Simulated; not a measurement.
# Timings for CH3ClOSi: LDA, CCSD(T) and more

CH3ClOSi (SMILES ClC1O[SiH2]1) has 7 atoms, and is taken here as neutral and with spin multiplicity 1. A run at the CCSD(T)/def2-TZVPP level (188 basis functions) finished in 37 s, on 2 threads of an AMD EPYC 7B13 (Zen 3).

Neighbour distances include: C–Cl 1.76 Å, Si–O 1.67 Å, Si–C 1.81 Å, C–O 1.43 Å. Single points, computed with an electronic-structure code. Hardware for each run: 2 threads of an AMD EPYC 7B13 (Zen 3).

| Method | Basis | Energy (hartree) | Correlation energy (hartree) | HOMO–LUMO gap (eV) | Dipole (D) | Wall time | Notes |
| --- | --- | --- | --- | --- | --- | --- | --- |
| LDA | def2-TZVPP (188 functions) | −861.32933 | – | 4.35 | – | 1.1 s |  |
| BLYP-D4 | def2-TZVPP (188 functions) | −864.85314 | – | 4.38 | – | 1.7 s |  |
| B97M-V | def2-TZVPP (188 functions) | −864.65714 | – | 4.87 | – | 6.5 s |  |
| r²SCAN-D4 | def2-TZVPP (188 functions) | −864.75910 | – | 4.90 | 2.59 | 3.8 s | also forces |
| CAM-B3LYP-D4 | def2-TZVPP (188 functions) | −864.85093 | – | 8.83 | – | 2.6 s |  |
| HSE06-D4 | def2-TZVPP (188 functions) | −864.45713 | – | 5.71 | – | 2.4 s |  |
| PBE0-D4 | def2-TZVPP (188 functions) | −864.47709 | – | 6.49 | – | 2.3 s |  |
| PBE-QIDH | def2-TZVPP (188 functions) | −864.28538 | – | – | – | 4.2 s | 12 frozen orbitals |
| MP2 | def2-QZVPP (344 functions) | −863.74284 | −0.76695 | – | – | 12 s | 12 frozen orbitals |
| RPA@PBE | def2-TZVPP (188 functions) | −864.05084 | −1.15817 | – | – | 3.4 s | 12 frozen orbitals |
| CCSD(T) | def2-TZVPP (188 functions) | −863.72289 | −0.77461 | – | – | 37 s | 12 frozen orbitals |

With matching settings and hardware, PBE-QIDH/def2-TZVPP took about 4.0 times as long as LDA/def2-TZVPP, RPA@PBE/def2-TZVPP about 3.2 times and CCSD(T)/def2-TZVPP about 35 times. No ratio to LDA/def2-TZVPP is drawn for r²SCAN-D4/def2-TZVPP or MP2/def2-QZVPP, since the runs differ in settings.

The CCSD(T)/def2-TZVPP run was launched with `dft run in.yaml --threads 2 --pin off --events-out ev --progress --plain --max-ram 4352MiB`.

Times are wall-clock times, each measured once on a host shared with other jobs, which makes it rough. The program was a development build of December 2026, and later builds may differ in speed. Unless noted, its times include a search for a lower state from other starts. The results hold for the settings shown, and need not be converged.
